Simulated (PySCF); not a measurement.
How long does PBE0 take for C7H9F2?

C7H9F2 (SMILES FCC[C+](CF)C1=CC1) has 18 atoms, and is taken here with a charge of +1 and with spin multiplicity 1. An NMR calculation at the PBE0/6-311G** level (216 basis functions) finished in 31 s in PySCF, on 1 thread of an Arm Neoverse V2. Every run below took under a minute.

Neighbour distances: C–F 1.36 Å, C–C 1.34 to 1.55 Å, C–H 1.07 to 1.11 Å. NMR calculations, run with PySCF 2.14.0 (with in-house routines). Settings: density fitting. Each one ran with 1 thread of an Arm Neoverse V2.

Method     Basis                     Mean C shielding (ppm)  Mean H shielding (ppm)  HOMO–LUMO gap (eV)  Wall time
BHandHLYP  pcSseg-1 (198 functions)  57.2                    26.09                   6.41                24 s
PBE0       6-311G** (216 functions)  62.3                    26.24                   4.38                31 s

No ratio is drawn from the two times, since the runs differ in settings.

Times are wall-clock times, each measured once on a host shared with other jobs, which makes it rough. Results belong to these settings; their convergence is not shown here.
